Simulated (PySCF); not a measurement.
# SmH2OCl3: results and run times by method

SmH2OCl3 has 7 atoms, and is taken here with a charge of −1 and with spin multiplicity 1. A run at the r²SCAN level (109 basis functions) took 9.6 s in PySCF, on 2 threads of an Arm Neoverse V1, building on an earlier run. Every run below took under ten seconds.

Neighbour distances: Sm–Cl 2.74 to 2.78 Å, Sm–O 2.64 Å, Sm–H 2.74 Å, O–H 0.98 Å. Single points with forces, run with PySCF 2.14.0. Settings: Sm lcecp-0-SVP with ECP52, Cl def2-SVP, O def2-SVP, H def2-SVP (109 functions); density fitting; 6 f electrons in the core, outside the multiplicity; started from an earlier run. Each one ran with 2 threads of an Arm Neoverse V1.

| Method | Energy (hartree) | HOMO–LUMO gap (eV) | Wall time |
| --- | --- | --- | --- |
| r²SCAN | −1485.64681 | 5.27 | 9.6 s |
| HF | −1482.87151 | 11.14 | 3.8 s |

No cost ratio is given, because of a start from an earlier run.

The r²SCAN run was launched with `OMP_NUM_THREADS=2 python run.py`.

Each time is the wall time of a single run on a host shared with other jobs, which makes it rough. Results belong to these settings; their convergence is not shown here.
